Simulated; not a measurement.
CH3GeSe: results and run times by method

CH3GeSe (SMILES [CH3][Ge]#[Se+]) has 6 atoms, and is taken here with a charge of +1 and with spin multiplicity 1. A run at the CCSD(T)/def2-TZVP level (145 basis functions) took 26 s, on 2 threads of an Arm Neoverse V2. Every run below took under a minute.

Neighbour distances: Ge–Se 2.08 Å, Ge–C 1.91 Å, C–H 1.10 Å. Single points, run with an electronic-structure code. Each run used 2 threads of an Arm Neoverse V2.

Method   Basis                       Energy (hartree)  Correlation energy (hartree)  HOMO–LUMO gap (eV)  Wall time  Notes
PBE0     def2-TZVPD (175 functions)  −4517.62030       –                             5.53                4.5 s      also forces
CCSD(T)  def2-TZVP (145 functions)   −4515.28671       −0.69841                      –                   26 s       19 frozen orbitals

No cost ratio is given, since the runs differ in settings.

Another geometry was used too. Neighbour distances: Ge–Se 2.14 Å, Ge–C 2.01 Å, C–H 1.09 to 1.10 Å. Single point, computed with an electronic-structure code. Settings: def2-SVP (93 functions); no search from other starts. r²SCAN-D4 took 1.3 s on 2 threads of an Arm Neoverse V2. Result: energy −4517.57432 hartree.

The CCSD(T)/def2-TZVP run was launched with:
    dft run input.yaml --threads 2 --pin off --max-ram 4350MiB --events-out events.jsonl --progress --plain --runs-dir runs

Each time is the wall time of a single run on a shared host, where other jobs can slow it. The program was a development build of December 2026, and later builds may differ in speed. Unless noted, its times include a search for a lower state from other starts. The results hold for the settings shown, and need not be converged.
